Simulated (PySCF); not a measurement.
# What KT2 and PBE0 cost for B2P2H4Cl4

B2P2H4Cl4 has 12 atoms, and is taken here as neutral and with spin multiplicity 1. An NMR calculation at the PBE0/pcSseg-1 level (198 basis functions) finished in 31 s in PySCF, on 1 thread of an Arm Neoverse V2. Every run below took under a minute.

Neighbour distances: B–Cl 1.81 Å, B–P 2.02 Å, P–H 1.41 Å. NMR calculations, run with PySCF 2.14.0 (with in-house routines). Settings: pcSseg-1 (198 functions); density fitting. Hardware for each run: 1 thread of an Arm Neoverse V2.
- KT2: 29 s; mean H shielding 26.12 ppm, HOMO–LUMO gap 4.12 eV
- PBE0 (also field gradients and fields on a grid): 31 s; mean H shielding 26.28 ppm, HOMO–LUMO gap 6.13 eV

No ratio is drawn from the two times, since the runs differ in settings.

Each time is the wall time of a single run on a host shared with other jobs, which makes it rough. The results hold for the settings shown, and need not be converged.
